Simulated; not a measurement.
# The cost of calculations on CH2AlSi

CH2AlSi (SMILES [CH][Al][SiH]) has 5 atoms, and is taken here as neutral and with spin multiplicity 2. A run at the r²SCAN-D4/def2-SVP level (60 basis functions) needed 3.9 s, on 1 thread of an Arm Neoverse V1. Every run below took under ten seconds.

Neighbour distances: Al–Si 2.37 Å, Al–C 1.87 Å, Si–H 1.56 Å, C–H 1.11 Å. Single points, computed with an electronic-structure code. Settings: unrestricted. Each run used 1 thread of an Arm Neoverse V1.
- r²SCAN-D4 (def2-SVP, 60 functions; no search from other starts): 3.9 s; energy −570.75293 hartree
- HF (STO-3G, 25 functions): 0.62 s; energy −562.94980 hartree

No cost ratio is given, since the runs differ in settings. ⟨S²⟩ of the unrestricted determinant reaches 1.76, against 0.75 for a pure spin state.

The r²SCAN-D4/def2-SVP run was launched with `dft run input.yaml --threads 1 --pin off --max-ram 2610MiB --events-out events.jsonl --progress --plain --runs-dir runs`.

Times are wall-clock times, each measured once on a shared host, where other jobs can slow it. The program was a development build of December 2026, and later builds may differ in speed. Unless noted, its times include a search for a lower state from other starts. Results belong to these settings; their convergence is not shown here.
